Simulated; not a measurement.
# The cost of calculations on BeZn16Sn15P32

The system is a supercell of composition BeZn16Sn15P32 with a charge of −2 per cell. A run at the HSE06 level (64 atoms, 1×1×1 shifted k mesh) took 26 s, on one NVIDIA GB200 GPU and 8 threads of an Arm Neoverse V2. Every run below took under a minute.

Cell: 64 atoms, edges of 11.244, 11.244 and 11.281 Å, angles of 90°, 22.28 Å³ per atom. Single points with forces, populations and analysis of states, computed with an electronic-structure code. Settings: a 1×1×1 shifted k mesh; no spin polarisation; symmetry off. Hardware for each run: one NVIDIA GB200 GPU and 8 threads of an Arm Neoverse V2.

| Method | Basis | Gap (eV) | Largest force (eV/Å) | Wall time |
| --- | --- | --- | --- | --- |
| r²SCAN | PAW, 500 eV | 1.74 | 0.165 | 4.8 s |
| HSE06 | PAW, 420 eV | 2.24 | 0.394 | 26 s |

No cost ratio is given, since the runs differ in settings.

The HSE06 run was launched with `dft run in.yaml --threads 8 --pin off --max-ram 118750MiB --runs-dir r --events-out ev --progress --plain --backend cuda --devices 0, --max-vram 170GiB`.

Each time is the wall time of a single run on a host shared with other jobs, which makes it rough. Other jobs may have used the GPU too. The times of the program are those of a development build of December 2026. Gaps lie between the cell's highest filled and lowest empty level on the k mesh. The results hold for the settings shown, and need not be converged.
